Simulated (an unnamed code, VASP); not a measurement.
YP: results and run times by method

The system is a crystal of composition YP. A run at the G₀W₀@PBE level (2 atoms, 4×4×4 k mesh) took 1.8 min in the unnamed code, on 2 threads of an Intel Xeon Platinum 8375C (Ice Lake).

Cell: 2 atoms, space group F-43m, edges of 4.448 Å, angles of 60°, 31.10 Å³ per atom. Single points, computed with the unnamed code. Settings: no spin polarisation.

Method      Basis                               k mesh  Gap (eV)  Pressure (GPa)  Correlation energy (eV/atom)  Wall time  Hardware                                                 Notes
PBE         PAW, 420 eV                         6×6×6   1.64      0.0             –                             0.55 s     4 threads, Arm Neoverse V1                               also forces and stress
r²SCAN      PAW, 500 eV                         6×6×6   1.94      0.0             –                             1.8 s      2 threads, Arm Neoverse V2                               also forces and stress
HF          PAW, 420 eV                         6×6×6   7.88      5.6             –                             80 s       2 threads, Arm Neoverse V1                               also forces, stress and bands on a path
HSE06       PAW, 420 eV                         4×4×4   2.37      −0.2            –                             5.9 s      4 threads, Arm Neoverse V1                               also forces, stress and fields on a grid
HSE06       PAW, 420 eV                         6×6×6   2.37      −0.2            –                             78 s       4 threads, Intel Xeon at 2.5 GHz (Skylake/Cascade Lake)  also forces, stress, bands on a path and fields on a grid
PBE0        PAW, 420 eV                         6×6×6   3.06      −0.3            –                             71 s       2 threads, Arm Neoverse V1                               also forces, stress, bands on a path and fields on a grid
RPA@PBE     norm-conserving potentials, 980 eV  4×4×4   –         –               −12.923                       15 min     1 × NVIDIA H100 + 2 threads, AMD EPYC 7R13 (Zen 3)       response to 480 eV, extrapolated; also fields on a grid
G₀W₀@HSE06  PAW, 420 eV                         4×4×4   2.74      –               –                             66 s       2 threads, Intel Xeon Platinum 8375C (Ice Lake)          233 empty bands; screening to 140 eV; contour deformation
G₀W₀@LDA    PAW, 420 eV                         4×4×4   2.35      –               –                             26 s       2 threads, Intel Xeon Platinum 8375C (Ice Lake)          233 empty bands; screening to 140 eV; contour deformation
G₀W₀@PBE    PAW, 420 eV                         4×4×4   2.43      –               –                             1.8 min    2 threads, Intel Xeon Platinum 8375C (Ice Lake)          429 empty bands; screening to 210 eV; contour deformation

No ratio to PBE is drawn for the higher levels, since the runs differ in hardware or settings. The gap is 0.73 eV wider with HSE06 (6×6×6 mesh) than with PBE. The 2.74 eV of G₀W₀@HSE06 is a quasiparticle gap; its starting point has 2.37 eV.

The cell is the same as above. Single points, computed with VASP 6.6.1. Settings: no spin polarisation. Each one ran with 1 MPI rank on an AMD EPYC (Zen 5).

Method    Basis                        k mesh  Gap (eV)  Pressure (GPa)  Notes
PBE       PAW (P, Y_sv), 500 eV        8×8×8   1.64      −0.1
r²SCAN    PAW (P, Y_sv), 550 eV        8×8×8   1.94      −0.1
HSE06     PAW (P, Y_sv), 400 eV        6×6×6   2.37      −0.3            also fields on a grid
G₀W₀@PBE  PAW (P_GW, Y_sv_GW), 500 eV  8×8×8   2.28      –               109 bands; screening to 80 eV; PRECFOCK = Fast

The 2.28 eV of G₀W₀@PBE is a quasiparticle gap; its starting point has 1.64 eV.

The starting cell is the same as above. Relaxations of cell and atoms, computed with the unnamed code. Further output: fields on a grid. Settings: plane waves to 420 eV with PAW; no spin polarisation. Each one ran with 2 threads of an Arm Neoverse V1.

Method  k mesh  Relaxed volume (Å³/atom)  Gap (eV)  Wall time
PBEsol  6×6×6   30.14                     1.51      4.3 s
HSE06   4×4×4   30.99                     2.37      35 s

No cost ratio is given, since the runs differ in settings.

Starting cell: 2 atoms, space group F-43m, edges of 4.401 Å, angles of 60°, 30.14 Å³ per atom. Relaxation of cell and atoms, computed with VASP 6.6.1. Settings: plane waves to 550 eV with PAW (P, Y_sv); a 6×6×6 k mesh; no spin polarisation; r²SCAN+rVV10 with 1 MPI rank on an Intel Xeon Platinum 8259CL (Cascade Lake). Result: relaxed volume 30.82 Å³/atom, gap 1.89 eV.

The G₀W₀@PBE (unnamed code) run was launched with:
    dft run input.yaml --threads 2 --pin off --max-ram 3686MiB --backend cpu --events-out ev --progress --plain --runs-dir out

Times are wall-clock times, each measured once on a host shared with other jobs, which makes it rough. Other jobs may have used the GPU too. The unnamed code was a development build of December 2026, and later builds may differ in speed. Gaps are read on the k mesh, which can miss the band edges. The results hold for the settings shown, and need not be converged.
